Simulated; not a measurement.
# What PBE and RPA@PBE cost for C10H6F12FeO6

C10H6F12FeO6 has 35 atoms, and is taken here as neutral and with spin multiplicity 5, which need not be its ground state. A run at the RPA@PBE/def2-SVP level (453 basis functions) needed 16 s, on one NVIDIA H100 GPU and 2 threads of an AMD EPYC 7R13 (Zen 3), building on an earlier run.

Neighbour distances include: Fe–O 1.97 to 2.33 Å, C–F 1.35 Å, C–O 1.27 to 1.28 Å, C–C 1.40 to 1.54 Å. Single points, computed with an electronic-structure code. Settings: unrestricted; no search from other starts. Hardware for each run: one NVIDIA H100 GPU and 2 threads of an AMD EPYC 7R13 (Zen 3).

| Method | Basis | Energy (hartree) | Correlation energy (hartree) | Dipole (D) | Wall time | Notes |
| --- | --- | --- | --- | --- | --- | --- |
| PBE-D4 | def2-TZVP (949 functions) | −3296.69322 | – | – | 12 s | density fitting; started from an earlier run |
| revPBE-D4 | def2-TZVP (949 functions) | −3298.26964 | – | – | 14 s | density fitting; started from an earlier run |
| r²SCAN-D4 | def2-TZVP (949 functions) | −3298.03437 | – | – | 13 s | density fitting; started from an earlier run |
| HF | 6-31G (291 functions) | −3286.36236 | – | – | 7.5 s |  |
| B3LYP-D4 | 6-31G (291 functions) | −3297.38632 | – | – | 14 s |  |
| BHLYP-D4 | def2-TZVP (949 functions) | −3298.02162 | – | – | 24 s | density fitting; started from an earlier run |
| PBE0-D4 | def2-TZVP (949 functions) | −3296.67300 | – | 3.56 | 24 s | density fitting; started from an earlier run; also forces |
| MP2 | def2-SVP (453 functions) | −3290.34248 | −4.88300 | – | 18 s | 33 frozen orbitals; started from an earlier run |
| RPA@PBE | def2-SVP (453 functions) | −3292.33694 | −7.29108 | – | 16 s | 33 frozen orbitals; started from an earlier run |

No ratio to PBE-D4/def2-TZVP is drawn for the higher levels, because of different settings or a start from an earlier run. A busy host probably lengthened the run of MP2/def2-SVP.

The RPA@PBE/def2-SVP run was launched with `dft run in.yaml --threads 2 --pin off --events-out ev --progress --plain --max-ram 22528MiB --backend cuda --devices 0, --max-vram 18GiB`.

Each time is the wall time of a single run on a host shared with other jobs, which makes it rough. Other jobs may have used the GPU too. The times of the program are those of a development build of December 2026. Results belong to these settings; their convergence is not shown here.
